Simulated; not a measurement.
# BSi2H6OCl at 8 levels of theory: results, times and hardware

BSi2H6OCl (SMILES [SiH3][SiH2]OBCl) has 11 atoms, and is taken here as neutral and with spin multiplicity 1. A run at the CCSD(T)/def2-TZVPP level (272 basis functions) finished in 62 s, on 4 threads of an Intel Xeon 6975P-C (Granite Rapids). Every run below took under five minutes.

Neighbour distances include: Si–Si 2.35 Å, Si–O 1.67 Å, B–Cl 1.76 Å, B–O 1.34 Å. Single points, computed with an electronic-structure code. Hardware for each run: 4 threads of an Intel Xeon 6975P-C (Granite Rapids).

| Method | Basis | Energy (hartree) | Correlation energy (hartree) | HOMO–LUMO gap (eV) | Dipole (D) | Wall time | Notes |
| --- | --- | --- | --- | --- | --- | --- | --- |
| PBE-D4 | def2-TZVPP (272 functions) | −1142.44389 | – | 5.61 | 1.87 | 2.3 s | also forces |
| r²SCAN-D4 | def2-TZVPP (272 functions) | −1142.92187 | – | 6.23 | 1.93 | 3.7 s | also forces |
| B3LYP-D4 | def2-TZVPP (272 functions) | −1143.14268 | – | 7.40 | 1.98 | 4.8 s | also forces |
| PBE0-D4 | def2-TZVPP (272 functions) | −1142.54949 | – | 7.82 | – | 3.8 s |  |
| ωB97X-V | def2-TZVPP (272 functions) | −1142.87012 | – | 12.20 | – | 7.5 s |  |
| B2PLYP | def2-TZVPP (272 functions) | −1142.61077 | – | – | – | 4.6 s | 17 frozen orbitals |
| MP2 | def2-QZVPP (504 functions) | −1141.48094 | −0.83171 | – | – | 18 s | 17 frozen orbitals |
| CCSD(T) | def2-TZVPP (272 functions) | −1141.47800 | −0.86467 | – | – | 62 s | 17 frozen orbitals |

At the same numerical settings on the same kind of machine, r²SCAN-D4/def2-TZVPP took about 1.6 times as long as PBE-D4/def2-TZVPP, and B3LYP-D4/def2-TZVPP about 2.1 times. No ratio to PBE-D4/def2-TZVPP is drawn for the other higher levels, since the runs differ in settings.

The CCSD(T)/def2-TZVPP run was launched with `dft run in.yaml --threads 4 --pin off --events-out ev --progress --plain --max-ram 10444MiB`.

Times are wall-clock times, each measured once on a host shared with other jobs, which makes it rough. The times of the program are those of a development build of December 2026. Unless noted, its times include a search for a lower state from other starts. Results belong to these settings; their convergence is not shown here.
